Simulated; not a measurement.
# CV at 9 levels of theory: results, times and hardware

CV has 2 atoms, and is taken here as neutral and with spin multiplicity 2. A run at the RPA@PBE/def2-TZVPP level (95 basis functions) finished in 4.0 s, on one NVIDIA H100 GPU and 2 threads of an AMD EPYC 7R13 (Zen 3). Every run below took under a minute.

Neighbour distances: V–C 1.64 Å. Single points, run with an electronic-structure code. Settings: def2-TZVPP (95 functions); unrestricted.

| Method | Energy (hartree) | Correlation energy (hartree) | Wall time | Hardware | Notes |
| --- | --- | --- | --- | --- | --- |
| PBE | −981.64195 | – | 16 s | 1 × NVIDIA H100 + 2 threads, AMD EPYC 7R13 (Zen 3) |  |
| B97M-V | −981.66221 | – | 18 s | 1 × NVIDIA H100 + 2 threads, AMD EPYC 7R13 (Zen 3) |  |
| r²SCAN | −981.85019 | – | 19 s | 1 × NVIDIA H100 + 2 threads, AMD EPYC 7R13 (Zen 3) |  |
| HF | −980.57893 | – | 20 s | 1 thread, AMD EPYC 7R13 (Zen 3) |  |
| B3LYP | −981.91608 | – | 11 s | 1 × NVIDIA H100 + 2 threads, AMD EPYC 7R13 (Zen 3) |  |
| PBE0 | −981.63262 | – | 4.0 s | 1 × NVIDIA H100 + 2 threads, AMD EPYC 7R13 (Zen 3) |  |
| ωB97M-V | −981.80913 | – | 19 s | 1 × NVIDIA H100 + 2 threads, AMD EPYC 7R13 (Zen 3) |  |
| B2PLYP | −981.58892 | – | 8.0 s | 1 × NVIDIA H100 + 2 threads, AMD EPYC 7R13 (Zen 3) | 10 frozen orbitals |
| RPA@PBE | −980.99037 | −0.56295 | 4.0 s | 1 × NVIDIA H100 + 2 threads, AMD EPYC 7R13 (Zen 3) | 10 frozen orbitals |

No ratio to PBE is drawn for the higher levels, because of searches for a lower state. ⟨S²⟩ of the unrestricted determinant reaches 3.22, against 0.75 for a pure spin state.

The RPA@PBE run was launched with `dft run in.yaml --threads 2 --pin off --events-out ev --progress --plain --max-ram 16896MiB --backend cuda --devices 0, --max-vram 18GiB`.

Times are wall-clock times, each measured once on a host shared with other jobs, which makes it rough. Other jobs may have used the GPU too. The times of the program are those of a development build of December 2026. Unless noted, its times include a search for a lower state from other starts. Results belong to these settings; their convergence is not shown here.
